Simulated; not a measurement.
The cost of calculations on C6H5O2P

C6H5O2P (SMILES O=Cc1ccc(O)pc1) has 14 atoms, and is taken here as neutral and with spin multiplicity 1. A run at the CCSD(T)/def2-SVP level (155 basis functions) took 2.4 min, on 2 threads of an Intel Xeon at 2.5 GHz (Skylake/Cascade Lake). Every run below took under five minutes.

Neighbour distances include: C–P 1.72 to 1.77 Å, C–O 1.20 to 1.34 Å, C–C 1.39 to 1.48 Å, O–H 0.97 Å. Single points, computed with an electronic-structure code. Hardware for each run: 2 threads of an Intel Xeon at 2.5 GHz (Skylake/Cascade Lake).

Method   Basis                       Energy (hartree)  Correlation energy (hartree)  Wall time  Notes
MP2      def2-TZVPP (360 functions)  −722.25879        −1.54434                      56 s       13 frozen orbitals
CCSD(T)  def2-SVP (155 functions)    −721.50602        −1.34695                      2.4 min    13 frozen orbitals

No cost ratio is given, since the runs differ in settings.

Another geometry was used too. Neighbour distances include: C–P 1.72 to 1.76 Å, C–O 1.20 to 1.36 Å, C–C 1.38 to 1.47 Å, O–H 0.97 Å. Single point, computed with an electronic-structure code. Settings: def2-SVP (155 functions); no search from other starts. r²SCAN-D4 took 6.3 s on 2 threads of an Intel Xeon at 2.5 GHz (Skylake/Cascade Lake). Result: energy −722.81166 hartree, HOMO–LUMO gap 3.48 eV.

The CCSD(T)/def2-SVP run was launched with:
    dft run input.yaml --threads 2 --pin off --max-ram 5220MiB --events-out events.jsonl --progress --plain --runs-dir runs

Times are wall-clock times, each measured once on a shared host, where other jobs can slow it. The times of the program are those of a development build of December 2026. Unless noted, its times include a search for a lower state from other starts. The results hold for the settings shown, and need not be converged.
